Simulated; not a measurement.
# How long does RPA@PBE take for Cu2O2?

Cu2O2 has 4 atoms, and is taken here as neutral and with spin multiplicity 3, which need not be its ground state. A run at the RPA@PBE/def2-TZVP level (152 basis functions) needed 4.6 s, on 4 threads of an Arm Neoverse V2, building on an earlier run.

Neighbour distances: Cu–Cu 2.33 Å, Cu–O 1.84 Å. Single points, computed with an electronic-structure code. Settings: def2-TZVP (152 functions); unrestricted; no search from other starts; started from an earlier run. Hardware for each run: 4 threads of an Arm Neoverse V2.

| Method | Energy (hartree) | Correlation energy (hartree) | Wall time | Notes |
| --- | --- | --- | --- | --- |
| BLYP-D4 | −3431.70603 | – | 2.7 s |  |
| PBE-D4 | −3430.87923 | – | 2.8 s |  |
| r²SCAN-D4 | −3431.41070 | – | 8.0 s |  |
| HF | −3427.55886 | – | 6.5 s |  |
| B3LYP-D4 | −3431.57844 | – | 6.0 s |  |
| LC-ωPBE | −3430.94461 | – | 18 s |  |
| PBE0-D4 | −3430.82043 | – | 8.0 s |  |
| RPA@PBE | −3429.20863 | −1.87994 | 4.6 s | 20 frozen orbitals |

No ratio to PBE-D4 is drawn for the higher levels, because of a start from an earlier run.

The RPA@PBE run was launched with `dft run in.yaml --threads 4 --pin off --events-out ev --progress --plain --max-ram 3916MiB`.

Each time is the wall time of a single run on a shared host, where other jobs can slow it. The program was a development build of December 2026, and later builds may differ in speed. The results hold for the settings shown, and need not be converged.
